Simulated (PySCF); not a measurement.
CH3BBr at 5 levels of theory: results, times and hardware

CH3BBr has 6 atoms, and is taken here with a charge of −1 and with spin multiplicity 1. A run at the B2PLYP/aug-cc-pVDZ level (109 basis functions) took 15 s in PySCF, on 1 thread of an Intel Xeon 6975P-C (Granite Rapids). Every run below took under five minutes.

Neighbour distances: B–Br 1.89 Å, B–C 1.54 Å, C–H 1.09 to 1.10 Å. Single points, computed with PySCF 2.14.0. Hardware for each run: 1 thread of an Intel Xeon 6975P-C (Granite Rapids).

Method   Basis                        Energy (hartree)  HOMO–LUMO gap (eV)  Wall time  Notes
HF       3-21G (46 functions)         −2623.88297       8.87                0.64 s
B3LYP    6-31G* (66 functions)        −2638.56230       2.28                7.2 s
ωB97M-V  aug-cc-pVDZ (109 functions)  −2638.68370       4.20                77 s
ωB97X    aug-cc-pVDZ (109 functions)  −2638.87385       4.84                34 s
B2PLYP   aug-cc-pVDZ (109 functions)  −2638.36325       –                   15 s       11 frozen orbitals

With matching settings and hardware, B2PLYP/aug-cc-pVDZ took about 0.44 times as long as ωB97X/aug-cc-pVDZ. A ratio under one can come from fewer iterations or a quieter host. The highest filled level lies above zero in at least one run, where the extra charge is then held only by the finite basis.

The B2PLYP/aug-cc-pVDZ run was launched with:
    OMP_NUM_THREADS=1 python calc.py

Each time is the wall time of a single run on a shared host, where other jobs can slow it. The results hold for the settings shown, and need not be converged.
